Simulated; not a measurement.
# Timings for CH5FNSi: r²SCAN and PBE0

CH5FNSi (SMILES C[SiH]([NH-])F) has 9 atoms, and is taken here with a charge of −1 and with spin multiplicity 3, which need not be its ground state. A run at the PBE0/def2-TZVPD level (202 basis functions) needed 36 s, on 2 threads of an Arm Neoverse N1. Every run below took under a minute.

Neighbour distances include: Si–F 1.71 Å, Si–N 1.65 Å, Si–C 1.91 Å, Si–H 1.51 Å. Single point, run with an electronic-structure code. Settings: def2-TZVPD (202 functions); unrestricted. PBE0 took 36 s on 2 threads of an Arm Neoverse N1. Result: energy −484.93384 hartree.

Another geometry was used too. Neighbour distances include: Si–F 1.70 Å, Si–N 1.64 Å, Si–C 1.92 Å, Si–H 1.48 Å. Single point, run with an electronic-structure code. Settings: def2-SVPD (127 functions); unrestricted; no search from other starts. r²SCAN-D4 took 9.9 s on 2 threads of an Arm Neoverse N1. Result: energy −484.79845 hartree.

The PBE0/def2-TZVPD run was launched with `dft run input.yaml --threads 2 --pin off --max-ram 4350MiB --events-out events.jsonl --progress --plain --runs-dir runs`.

Times are wall-clock times, each measured once on a host shared with other jobs, which makes it rough. The times of the program are those of a development build of December 2026. Unless noted, its times include a search for a lower state from other starts. Results belong to these settings; their convergence is not shown here.
